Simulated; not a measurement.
# C2H10BrNSi2 at 3 levels of theory: results, times and hardware

C2H10BrNSi2 (SMILES CCN[SiH2][SiH2]Br) has 16 atoms, and is taken here as neutral and with spin multiplicity 1. A run at the CCSD(T)/def2-SVP level (160 basis functions) needed 44 s, on 4 threads of an Arm Neoverse V1.

Neighbour distances include: Si–Br 2.27 Å, Si–Si 2.36 Å, Si–N 1.75 Å, C–N 1.46 Å. Single points, run with an electronic-structure code. Each run used 4 threads of an Arm Neoverse V1.

| Method | Basis | Energy (hartree) | Correlation energy (hartree) | Wall time | Notes |
| --- | --- | --- | --- | --- | --- |
| MP2 | def2-TZVPP (365 functions) | −3287.51455 | −1.08833 | 12 s | 22 frozen orbitals |
| CCSD(T) | def2-SVP (160 functions) | −3286.74020 | −0.98753 | 44 s | 22 frozen orbitals |

No ratio is drawn from the two times, since the runs differ in settings.

Another geometry was used too. Neighbour distances include: Si–Br 2.24 Å, Si–Si 2.30 Å, Si–N 1.72 Å, C–N 1.45 Å. Single point, run with an electronic-structure code. Settings: def2-SVP (160 functions); no search from other starts. r²SCAN-D4 took 2.8 s on 4 threads of an Arm Neoverse V1. Result: energy −3289.43943 hartree.

The CCSD(T)/def2-SVP run was launched with `dft run input.yaml --threads 4 --pin off --max-ram 7830MiB --events-out events.jsonl --progress --plain --runs-dir runs`.

Each time is the wall time of a single run on a host shared with other jobs, which makes it rough. The program was a development build of December 2026, and later builds may differ in speed. Unless noted, its times include a search for a lower state from other starts. The results hold for the settings shown, and need not be converged.
